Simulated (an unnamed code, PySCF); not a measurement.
# Timings for CCl2FNSn: LDA, CCSD(T) and more

CCl2FNSn (SMILES N#[C][Sn]([F])([Cl])[Cl]) has 6 atoms, and is taken here as neutral and with spin multiplicity 1. A run at the CCSD(T)/def2-TZVPP level (227 basis functions) needed 2.6 min in the unnamed code, on 4 threads of an Arm Neoverse V2. Every run below took under five minutes.

Neighbour distances: Sn–Cl 2.27 Å, Sn–F 1.89 Å, Sn–C 2.08 Å, C–N 1.15 Å. Single points, computed with the unnamed code. Settings: core potential. Each one ran with 4 threads of an Arm Neoverse V2.

| Method | Basis | Energy (hartree) | Correlation energy (hartree) | HOMO–LUMO gap (eV) | Dipole (D) | Wall time | Notes |
| --- | --- | --- | --- | --- | --- | --- | --- |
| LDA | def2-TZVPP (227 functions) | −1322.88358 | – | 4.68 | – | 1.1 s |  |
| BLYP-D4 | def2-TZVPP (227 functions) | −1327.54569 | – | 4.74 | – | 1.8 s |  |
| B97M-V | def2-TZVPP (227 functions) | −1327.33497 | – | 5.65 | – | 6.0 s |  |
| r²SCAN-D4 | def2-TZVPP (227 functions) | −1327.54314 | – | 5.45 | 1.96 | 4.5 s | also forces |
| HSE06-D4 | def2-TZVPP (227 functions) | −1327.08914 | – | 6.50 | – | 3.0 s |  |
| PBE0-D4 | def2-TZVPP (227 functions) | −1327.11462 | – | 7.29 | – | 2.8 s |  |
| ωB97X-V | def2-TZVPP (227 functions) | −1327.39514 | – | 11.96 | – | 6.5 s |  |
| B2PLYP | def2-TZVPP (227 functions) | −1327.02872 | – | – | – | 4.9 s | 17 frozen orbitals |
| MP2 | def2-QZVPP (393 functions) | −1325.93005 | −1.56234 | – | – | 13 s | 17 frozen orbitals |
| RPA@PBE | def2-TZVPP (227 functions) | −1326.14939 | −1.90219 | – | – | 4.7 s | 17 frozen orbitals |
| CCSD(T) | def2-TZVPP (227 functions) | −1325.66576 | −1.33548 | – | – | 2.6 min | 17 frozen orbitals |

At the same numerical settings on the same kind of machine, B2PLYP/def2-TZVPP took about 4.4 times as long as LDA/def2-TZVPP, RPA@PBE/def2-TZVPP about 4.2 times and CCSD(T)/def2-TZVPP about 140 times. No ratio to LDA/def2-TZVPP is drawn for r²SCAN-D4/def2-TZVPP or MP2/def2-QZVPP, since the runs differ in settings.

Neighbour distances: Sn–Cl 2.27 Å, Sn–F 1.89 Å, Sn–C 2.08 Å, C–N 1.15 Å. Single points, computed with PySCF 2.14.0. Each one ran with 1 thread of an Intel Xeon at 2.5 GHz (Skylake/Cascade Lake).

| Method | Basis | Energy (hartree) | Correlation energy (hartree) | HOMO–LUMO gap (eV) | Dipole (D) | Notes |
| --- | --- | --- | --- | --- | --- | --- |
| HF | def2-SVP (104 functions) | −1323.75610 | – | 14.75 | 1.97 | core potential; also forces |
| PBE0 | def2-SVP (104 functions) | −1326.53814 | – | 7.28 | 1.83 | core potential; also forces |
| B2PLYP | def2-SVP (104 functions) | −1326.31705 | – | – | – | 17 frozen orbitals; core potential |
| CCSD(T) | STO-3G (60 functions) | −7062.02749 | −0.21829 | – | – | 31 frozen orbitals |

No ratio to HF/def2-SVP is drawn for PBE0/def2-SVP, B2PLYP/def2-SVP or CCSD(T)/STO-3G, because of different settings or possibly different loads on the hosts.

The CCSD(T)/def2-TZVPP run was launched with `dft run in.yaml --threads 4 --pin off --events-out ev --progress --plain --max-ram 10444MiB`.

Times are wall-clock times, each measured once on a host shared with other jobs, which makes it rough. The times of the unnamed code are those of a development build of December 2026. Unless noted, its times include a search for a lower state from other starts. Results belong to these settings; their convergence is not shown here.
